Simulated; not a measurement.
# What r²SCAN and CCSD(T) cost for SiH2SF

SiH2SF (SMILES F[SiH-]S) has 5 atoms, and is taken here with a charge of −1 and with spin multiplicity 1. A run at the CCSD(T)/def2-SVPD level (90 basis functions) needed 13 s, on 1 thread of an AMD EPYC (Zen 3). Every run below took under a minute.

Neighbour distances: Si–S 2.29 Å, Si–F 1.73 Å, S–H 1.35 Å, Si–H 1.55 Å. Single points, computed with an electronic-structure code. Hardware for each run: 1 thread of an AMD EPYC (Zen 3).

| Method | Basis | Energy (hartree) | Correlation energy (hartree) | HOMO–LUMO gap (eV) | Wall time | Notes |
| --- | --- | --- | --- | --- | --- | --- |
| PBE0 | def2-TZVPD (147 functions) | −788.54790 | – | 4.19 | 10 s | also forces |
| MP2 | def2-TZVPPD (173 functions) | −787.78509 | −0.56719 | – | 10 s | 11 frozen orbitals |
| CCSD(T) | def2-SVPD (90 functions) | −787.36342 | −0.49945 | – | 13 s | 11 frozen orbitals |

No ratio to PBE0/def2-TZVPD is drawn for MP2/def2-TZVPPD or CCSD(T)/def2-SVPD, since the runs differ in settings.

Another geometry was used too. Neighbour distances: Si–S 2.28 Å, Si–F 1.69 Å, S–H 1.33 Å, Si–H 1.49 Å. Single point, run with an electronic-structure code. Settings: def2-SVPD (90 functions); no search from other starts. r²SCAN-D4 took 3.9 s on 1 thread of an AMD EPYC (Zen 3). Result: energy −788.45754 hartree.

The CCSD(T)/def2-SVPD run was launched with `dft run input.yaml --threads 1 --pin off --max-ram 2610MiB --events-out events.jsonl --progress --plain --runs-dir runs`.

Each time is the wall time of a single run on a host shared with other jobs, which makes it rough. The times of the program are those of a development build of December 2026. Unless noted, its times include a search for a lower state from other starts. The results hold for the settings shown, and need not be converged.
